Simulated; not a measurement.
# Timings for K30Al2I32: r²SCAN and HSE06

The system is a supercell of composition K30Al2I32. A run at the HSE06 level (64 atoms, 1×1×1 shifted k mesh) needed 2.0 min, on one NVIDIA GB300 GPU and 8 threads of an Arm Neoverse V2.

Cell: 64 atoms, edges of 14.000 Å, angles of 90°, 42.87 Å³ per atom. Single points with forces, populations and analysis of states, computed with an electronic-structure code. Settings: a 1×1×1 shifted k mesh; no spin polarisation; symmetry off. Each one ran with one NVIDIA GB300 GPU and 8 threads of an Arm Neoverse V2.
- r²SCAN (plane waves to 500 eV with PAW): 18 s; gap 2.93 eV, largest force 0.058 eV/Å
- HSE06 (plane waves to 420 eV with PAW): 2.0 min; gap 3.44 eV, largest force 0.028 eV/Å

No cost ratio is given, since the runs differ in settings.

The HSE06 run was launched with `dft run in.yaml --threads 8 --pin off --max-ram 118750MiB --runs-dir r --events-out ev --progress --plain --backend cuda --devices 0,`.

Each time is the wall time of a single run on a host shared with other jobs, which makes it rough. Other jobs may have used the GPU too. The times of the program are those of a development build of December 2026. Gaps lie between the cell's highest filled and lowest empty level on the k mesh. Results belong to these settings; their convergence is not shown here.
